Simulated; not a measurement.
# The cost of calculations on CH4B2

CH4B2 (SMILES B[C+]=[BH2-]) has 7 atoms, and is taken here as neutral and with spin multiplicity 1. A run at the r²SCAN-D4/def2-SVP level (62 basis functions) needed 0.64 s, on 2 threads of an Arm Neoverse V2.

Neighbour distances: B–C 1.42 Å, B–H 1.17 Å. Single points, run with an electronic-structure code. Hardware for each run: 2 threads of an Arm Neoverse V2.
- r²SCAN-D4 (def2-SVP, 62 functions; no search from other starts): 0.64 s; energy −89.97262 hartree
- HF (STO-3G, 19 functions): 0.06 s; energy −88.37398 hartree

No ratio is drawn from the two times, since the runs differ in settings.

The r²SCAN-D4/def2-SVP run was launched with `dft run input.yaml --threads 2 --pin off --max-ram 4350MiB --events-out events.jsonl --progress --plain --runs-dir runs`.

Times are wall-clock times, each measured once on a host shared with other jobs, which makes it rough. The times of the program are those of a development build of December 2026. Unless noted, its times include a search for a lower state from other starts. Results belong to these settings; their convergence is not shown here.
